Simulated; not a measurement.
# How long does r²SCAN take for C4H3OS?

C4H3OS (SMILES C=C1OC=C1[S-]) has 9 atoms, and is taken here with a charge of −1 and with spin multiplicity 1. A run at the r²SCAN-D4/def2-SVPD level (154 basis functions) needed 1.4 s, on 4 threads of an Arm Neoverse V2.

Neighbour distances: C–S 1.68 Å, C–O 1.40 to 1.46 Å, C–C 1.32 to 1.48 Å, C–H 1.07 to 1.08 Å. Single points, run with an electronic-structure code. Each run used 4 threads of an Arm Neoverse V2.
- r²SCAN-D4 (def2-SVPD, 154 functions; no search from other starts): 1.4 s; energy −627.17424 hartree
- HF (STO-3G, 37 functions): 0.10 s; energy −618.12118 hartree

No ratio is drawn from the two times, since the runs differ in settings.

The r²SCAN-D4/def2-SVPD run was launched with `dft run input.yaml --threads 4 --pin off --max-ram 7830MiB --events-out events.jsonl --progress --plain --runs-dir runs`.

Each time is the wall time of a single run on a host shared with other jobs, which makes it rough. The times of the program are those of a development build of December 2026. Unless noted, its times include a search for a lower state from other starts. The results hold for the settings shown, and need not be converged.
